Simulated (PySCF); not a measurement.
# C11H7FO at 2 levels of theory: results, times and hardware

C11H7FO (SMILES O=C(F)c1ccc2ccccc2c1) has 20 atoms, and is taken here as neutral and with spin multiplicity 1. An NMR calculation at the PBE0/pcSseg-2 level (566 basis functions) finished in 56 s in PySCF, on 2 threads of an Arm Neoverse V2. Every run below took under a minute.

Neighbour distances: C–F 1.34 Å, C–O 1.19 Å, C–C 1.37 to 1.48 Å, C–H 1.09 Å. NMR calculations, run with PySCF 2.14.0 (with in-house routines). Settings: pcSseg-2 (566 functions); density fitting. Each one ran with 2 threads of an Arm Neoverse V2.

| Method | Mean C shielding (ppm) | Mean H shielding (ppm) | HOMO–LUMO gap (eV) | Wall time |
| --- | --- | --- | --- | --- |
| KT3 | 51.0 | 23.38 | 3.06 | 35 s |
| PBE0 | 42.2 | 22.93 | 4.68 | 56 s |

No cost ratio is given, since the runs differ in settings.

Each time is the wall time of a single run on a shared host, where other jobs can slow it. Results belong to these settings; their convergence is not shown here.
